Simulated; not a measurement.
The cost of calculations on CH6AlSi2

CH6AlSi2 (SMILES [CH3][Al]1[SiH+][SiH2]1) has 10 atoms, and is taken here with a charge of +1 and with spin multiplicity 1. A run at the r²SCAN-D4/def2-SVP level (98 basis functions) finished in 3.0 s, on 1 thread of an Intel Xeon at 2.7 GHz. Every run below took under ten seconds.

Neighbour distances include: Si–Si 2.38 Å, Al–Si 2.41 to 2.68 Å, Al–C 1.98 Å, Si–H 1.48 to 1.55 Å. Single points, run with an electronic-structure code. Each one ran with 1 thread of an Intel Xeon at 2.7 GHz.

Method     Basis                    Energy (hartree)  HOMO–LUMO gap (eV)  Wall time  Notes
r²SCAN-D4  def2-SVP (98 functions)  −862.40983        2.37                3.0 s      no search from other starts
HF         STO-3G (38 functions)    −850.90289        –                   0.56 s

No ratio is drawn from the two times, since the runs differ in settings.

The r²SCAN-D4/def2-SVP run was launched with:
    dft run input.yaml --threads 1 --pin off --max-ram 2610MiB --events-out events.jsonl --progress --plain --runs-dir runs

Each time is the wall time of a single run on a host shared with other jobs, which makes it rough. The times of the program are those of a development build of December 2026. Unless noted, its times include a search for a lower state from other starts. The results hold for the settings shown, and need not be converged.
